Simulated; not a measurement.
# What PBE and SC-NEVPT2 cost for BSi2H

BSi2H has 4 atoms, and is taken here as neutral and with spin multiplicity 5, which need not be its ground state. A run at the SC-NEVPT2(6,8)/STO-3G level (24 basis functions) finished in 1.9 s, on 1 thread of an Arm Neoverse V2.

Neighbour distances: B–Si 1.91 to 1.96 Å, Si–H 1.52 Å. Single points, run with an electronic-structure code. Each one ran with 1 thread of an Arm Neoverse V2.

| Method | Basis | Energy (hartree) | Correlation energy (hartree) | Dipole (D) | Wall time | Notes |
| --- | --- | --- | --- | --- | --- | --- |
| LDA | cc-pVDZ (55 functions) | −601.59667 | – | – | 2.8 s | unrestricted |
| PBE | cc-pVDZ (55 functions) | −603.87683 | – | – | 5.0 s | unrestricted |
| r²SCAN | cc-pVDZ (55 functions) | −604.14095 | – | 0.54 | 18 s | unrestricted; also forces |
| HF | cc-pVDZ (55 functions) | −602.94524 | – | – | 2.0 s | unrestricted |
| B3LYP | cc-pVDZ (55 functions) | −604.24427 | – | – | 2.5 s | unrestricted |
| PBE0 | cc-pVDZ (55 functions) | −603.92957 | – | 0.84 | 3.4 s | unrestricted; also forces |
| r²SCANh | cc-pVDZ (55 functions) | −604.13563 | – | – | 7.0 s | unrestricted |
| B2PLYP | cc-pVDZ (55 functions) | −603.91816 | – | – | 3.3 s | 11 frozen orbitals; unrestricted |
| MP2 | cc-pVDZ (55 functions) | −603.13167 | −0.18643 | – | 2.1 s | 11 frozen orbitals; unrestricted |
| RPA@PBE | cc-pVDZ (55 functions) | −603.32198 | −0.42135 | – | 6.5 s | 11 frozen orbitals; unrestricted |
| SC-NEVPT2(6,8) | STO-3G (24 functions) | −595.97325 | – | – | 1.9 s | frozen core; restricted open-shell; density fitting; also forces |

No ratio to PBE/cc-pVDZ is drawn for the higher levels, because of different settings or searches for a lower state.

The SC-NEVPT2(6,8)/STO-3G run was launched with `dft run in.yaml --threads 1 --pin off --events-out ev --progress --plain --max-ram 2393MiB`.

Each time is the wall time of a single run on a shared host, where other jobs can slow it. The program was a development build of December 2026, and later builds may differ in speed. Unless noted, its times include a search for a lower state from other starts. Results belong to these settings; their convergence is not shown here.
